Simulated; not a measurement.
# WBr4Cl2: results and run times by method

The system is a crystal of composition WBr4Cl2. A run at the r²SCAN level (7 atoms, 8×8×8 k mesh) took 2.3 min, on 1 thread of an Arm Neoverse V1. Every run below took under ten minutes.

Starting cell: 7 atoms, space group I-42m, edges of 8.315 Å, angles of 132.3°, 132.3° and 69.8°, 44.12 Å³ per atom. Relaxation of cell and atoms, run with an electronic-structure code. Settings: plane waves to 420 eV with PAW; an 8×8×8 k mesh; no spin polarisation. PBE took 9.3 min on 1 thread of an Arm Neoverse V1. Result: relaxed volume 47.60 Å³/atom, gap 0.45 eV.

Another cell: 7 atoms, space group I-42m, edges of 8.161 Å, angles of 127.3°, 127.3° and 77.7°, 47.60 Å³ per atom. Single point with forces and stress, run with an electronic-structure code. Settings: plane waves to 500 eV with PAW; an 8×8×8 k mesh; no spin polarisation. r²SCAN took 2.3 min on 1 thread of an Arm Neoverse V1. Result: gap 0.55 eV, pressure −0.7 GPa, largest force 0.372 eV/Å.

The r²SCAN run was launched with `dft run input.yaml --threads 1 --pin off --max-ram 2560MiB --backend cpu --events-out ev --progress --plain --runs-dir out`.

Times are wall-clock times, each measured once on a shared host, where other jobs can slow it. The program was a development build of December 2026, and later builds may differ in speed. Gaps are read on the k mesh, which can miss the band edges. The results hold for the settings shown, and need not be converged.
